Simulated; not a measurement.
# Timings for C3H9OSi: HF and r²SCAN

C3H9OSi (SMILES C[C](C)[SiH2]O) has 14 atoms, and is taken here as neutral and with spin multiplicity 2. A run at the r²SCAN-D4/def2-SVP level (119 basis functions) took 4.2 s, on 2 threads of an Arm Neoverse V1.

Neighbour distances include: Si–O 1.63 Å, Si–C 1.86 Å, C–C 1.49 Å, Si–H 1.46 to 1.47 Å. Single points, run with an electronic-structure code. Settings: unrestricted. Each one ran with 2 threads of an Arm Neoverse V1.

| Method | Basis | Energy (hartree) | Wall time | Notes |
| --- | --- | --- | --- | --- |
| r²SCAN-D4 | def2-SVP (119 functions) | −484.06512 | 4.2 s | no search from other starts |
| HF | STO-3G (38 functions) | −476.88194 | 0.22 s |  |

No cost ratio is given, since the runs differ in settings.

The r²SCAN-D4/def2-SVP run was launched with `dft run input.yaml --threads 2 --pin off --max-ram 4350MiB --events-out events.jsonl --progress --plain --runs-dir runs`.

Each time is the wall time of a single run on a host shared with other jobs, which makes it rough. The program was a development build of December 2026, and later builds may differ in speed. Unless noted, its times include a search for a lower state from other starts. The results hold for the settings shown, and need not be converged.
